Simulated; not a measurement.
# C5H6N2O: results and run times by method

C5H6N2O (SMILES N=Cc1cc(O)c[nH]1) has 14 atoms, and is taken here as neutral and with spin multiplicity 1. A run at the CCSD(T)/def2-SVP level (142 basis functions) finished in 33 s, on 4 threads of an Arm Neoverse V1. Every run below took under a minute.

Neighbour distances include: C–O 1.36 Å, C–N 1.29 to 1.37 Å, C–C 1.40 to 1.44 Å, O–H 0.96 Å. Single points, run with an electronic-structure code. Hardware for each run: 4 threads of an Arm Neoverse V1.

| Method | Basis | Energy (hartree) | Correlation energy (hartree) | Wall time | Notes |
| --- | --- | --- | --- | --- | --- |
| MP2 | def2-TZVPP (332 functions) | −378.13774 | −1.43565 | 11 s | 8 frozen orbitals |
| CCSD(T) | def2-SVP (142 functions) | −377.52435 | −1.25225 | 33 s | 8 frozen orbitals |

No cost ratio is given, since the runs differ in settings.

Another geometry was used too. Neighbour distances include: C–O 1.36 Å, C–N 1.26 to 1.36 Å, C–C 1.38 to 1.44 Å, O–H 0.96 Å. Single point, computed with an electronic-structure code. Settings: def2-SVP (142 functions); no search from other starts. r²SCAN-D4 took 1.8 s on 4 threads of an Arm Neoverse V1. Result: energy −378.35072 hartree.

The CCSD(T)/def2-SVP run was launched with `dft run input.yaml --threads 4 --pin off --max-ram 7830MiB --events-out events.jsonl --progress --plain --runs-dir runs`.

Times are wall-clock times, each measured once on a shared host, where other jobs can slow it. The program was a development build of December 2026, and later builds may differ in speed. Unless noted, its times include a search for a lower state from other starts. Results belong to these settings; their convergence is not shown here.
